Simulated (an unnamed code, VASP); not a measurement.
AlAsS3: results and run times by method

The system is a crystal of composition AlAsS3. A relaxation of cell and atoms at the r²SCAN+rVV10 level (10 atoms, 6×6×6 k mesh) finished in 75 s in the unnamed code, on 4 threads of an Intel Xeon Platinum 8259CL (Cascade Lake).

Starting cell: 10 atoms, space group I4/mcm, edges of 6.457 Å, angles of 119°, 119° and 91.7°, 19.31 Å³ per atom. Relaxation of cell and atoms, computed with the unnamed code. Further output: fields on a grid. Settings: plane waves to 500 eV with PAW; a 6×6×6 k mesh; no spin polarisation. r²SCAN+rVV10 took 75 s on 4 threads of an Intel Xeon Platinum 8259CL (Cascade Lake). Result: relaxed volume 19.77 Å³/atom, no gap.

The cell is the same as at the start above. Single point with forces and stress, run with VASP 6.6.1. Settings: plane waves to 520 eV with PAW (Al, As, S); a 4×4×4 k mesh; no spin polarisation. PBEsol result: no gap, pressure 0.2 GPa, largest force 0.007 eV/Å.

The r²SCAN+rVV10 run was launched with:
    dft run input.yaml --threads 4 --pin off --max-ram 4608MiB --backend cpu --events-out ev --progress --plain --runs-dir out

Each time is the wall time of a single run on a shared host, where other jobs can slow it. The times of the unnamed code are those of a development build of December 2026. Results belong to these settings; their convergence is not shown here.
